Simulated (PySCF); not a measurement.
Timings for C2H5BF2GeS2: CAM-B3LYP and PBE0

C2H5BF2GeS2 (SMILES FB(F)C1C[S][GeH2][S]1) has 13 atoms, and is taken here as neutral and with spin multiplicity 1. An NMR calculation at the PBE0/pcSseg-1 level (199 basis functions) finished in 62 s in PySCF, on 1 thread of an Arm Neoverse N1. Every run below took under five minutes.

Neighbour distances include: Ge–S 2.22 to 2.24 Å, C–S 1.83 to 1.85 Å, B–F 1.32 Å, C–C 1.52 Å. TDDFT calculation with polarisability, computed with PySCF 2.14.0 (with in-house routines). Settings: def2-SVPD (238 functions); density fitting; continuum solvent, acetone. CAM-B3LYP (6 singlets) took 1.9 min on 1 thread of an Arm Neoverse N1. Result: lowest singlet excitation 5.22 eV, HOMO–LUMO gap 8.64 eV.

The geometry is the same as above. NMR calculation, computed with PySCF 2.14.0 (with in-house routines). Settings: pcSseg-1 (199 functions); density fitting; continuum solvent, dichloromethane. PBE0 took 62 s on 1 thread of an Arm Neoverse N1. Result: mean C shielding 144.6 ppm, mean H shielding 27.29 ppm, HOMO–LUMO gap 6.43 eV.

Each time is the wall time of a single run on a shared host, where other jobs can slow it. The results hold for the settings shown, and need not be converged.
